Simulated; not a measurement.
# VBr4: results and run times by method

VBr4 has 5 atoms, and is taken here with a charge of −1 and with spin multiplicity 3, which need not be its ground state. A run at the RPA@PBE/def2-TZVPD level (276 basis functions) finished in 9.5 s, on 4 threads of an Intel Xeon 6975P-C (Granite Rapids), building on an earlier run. Every run below took under a minute.

Neighbour distances: V–Br 2.39 Å. Single points, computed with an electronic-structure code. Settings: unrestricted; no search from other starts. Hardware for each run: 4 threads of an Intel Xeon 6975P-C (Granite Rapids).

| Method | Basis | Energy (hartree) | Correlation energy (hartree) | Wall time | Notes |
| --- | --- | --- | --- | --- | --- |
| PBE-D4 | def2-TZVPD (276 functions) | −11239.23014 | – | 4.8 s | started from an earlier run |
| r²SCAN-D4 | def2-TZVPD (276 functions) | −11240.91833 | – | 12 s | started from an earlier run; also forces |
| HF | 6-31G (135 functions) | −11231.37851 | – | 3.7 s |  |
| B3LYP-D4 | 6-31G (135 functions) | −11239.56983 | – | 4.6 s |  |
| CAM-B3LYP-D4 | def2-TZVPD (276 functions) | −11241.53617 | – | 18 s | started from an earlier run |
| PBE0-D4 | def2-TZVPD (276 functions) | −11239.59646 | – | 12 s | started from an earlier run |
| B2PLYP | def2-TZVPD (276 functions) | −11239.26943 | – | 24 s | 41 frozen orbitals; started from an earlier run |
| MP2 | def2-TZVPD (276 functions) | −11234.38122 | −1.45521 | 16 s | 41 frozen orbitals; started from an earlier run |
| RPA@PBE | def2-TZVPD (276 functions) | −11235.00238 | −2.23185 | 9.5 s | 41 frozen orbitals; started from an earlier run |

With matching settings and hardware, B3LYP-D4/6-31G took about 1.2 times as long as HF/6-31G. No ratio to HF/6-31G is drawn for the other higher levels, since the runs differ in settings.

The RPA@PBE/def2-TZVPD run was launched with `dft run in.yaml --threads 4 --pin off --events-out ev --progress --plain --max-ram 8704MiB`.

Times are wall-clock times, each measured once on a host shared with other jobs, which makes it rough. The program was a development build of December 2026, and later builds may differ in speed. Results belong to these settings; their convergence is not shown here.
